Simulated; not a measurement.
# How long does RPA@PBE take for Al2B5?

Al2B5 has 7 atoms, and is taken here as neutral and with spin multiplicity 2. A run at the RPA@PBE/def2-TZVP level (229 basis functions) finished in 8.5 s, on 4 threads of an Arm Neoverse V1, building on an earlier run. Every run below took under a minute.

Neighbour distances: Al–Al 2.99 Å, Al–B 2.09 to 2.38 Å, B–B 1.57 to 1.71 Å. Single points, computed with an electronic-structure code. Settings: def2-TZVP (229 functions); unrestricted; no search from other starts; started from an earlier run. Hardware for each run: 4 threads of an Arm Neoverse V1.

| Method | Energy (hartree) | Correlation energy (hartree) | Dipole (D) | Wall time | Notes |
| --- | --- | --- | --- | --- | --- |
| PBE-D4 | −608.51849 | – | 0.54 | 6.0 s | also forces |
| revPBE-D4 | −608.86643 | – | – | 5.5 s |  |
| r²SCAN-D4 | −608.83312 | – | – | 29 s |  |
| HF | −607.02572 | – | – | 13 s |  |
| LC-ωPBE | −608.61188 | – | – | 17 s |  |
| PBE0-D4 | −608.56826 | – | – | 12 s |  |
| MP2 | −607.65700 | −0.63128 | – | 8.0 s | 15 frozen orbitals |
| RPA@PBE | −608.01528 | −1.06083 | – | 8.5 s | 15 frozen orbitals |

No ratio to PBE-D4 is drawn for the higher levels, since the runs differ in settings. ⟨S²⟩ of the unrestricted determinant reaches 1.27, against 0.75 for a pure spin state.

The RPA@PBE run was launched with `dft run in.yaml --threads 4 --pin off --events-out ev --progress --plain --max-ram 4787MiB`.

Each time is the wall time of a single run on a host shared with other jobs, which makes it rough. The times of the program are those of a development build of December 2026. Results belong to these settings; their convergence is not shown here.
